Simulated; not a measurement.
# ZnBi2O2 at 2 levels of theory: results, times and hardware

The system is a crystal of composition ZnBi2O2. A run at the r²SCAN level (10 atoms, 6×4×8 k mesh) took 2.1 min, on 1 thread of an Arm Neoverse V2.

Starting cell: 10 atoms, space group Pbam, edges of 5.939, 9.250 and 3.775 Å, angles of 90°, 20.74 Å³ per atom. Relaxation of cell and atoms, run with an electronic-structure code. Settings: plane waves to 420 eV with PAW; a 4×2×4 k mesh; no spin polarisation. PBE took 7.4 min on 1 thread of an Arm Neoverse V2. Result: relaxed volume 23.17 Å³/atom, no gap.

Another cell: 10 atoms, space group Pbam, edges of 4.650, 10.800 and 4.644 Å, angles of 90°, 23.32 Å³ per atom. Single point with forces and stress, run with an electronic-structure code. Settings: plane waves to 500 eV with PAW; a 6×4×8 k mesh; no spin polarisation. r²SCAN took 2.1 min on 1 thread of an Arm Neoverse V2. Result: no gap, pressure −2.2 GPa, largest force 0.250 eV/Å.

The r²SCAN run was launched with `dft run input.yaml --threads 1 --pin off --max-ram 2560MiB --backend cpu --events-out ev --progress --plain --runs-dir out`.

Each time is the wall time of a single run on a shared host, where other jobs can slow it. The program was a development build of December 2026, and later builds may differ in speed. Results belong to these settings; their convergence is not shown here.
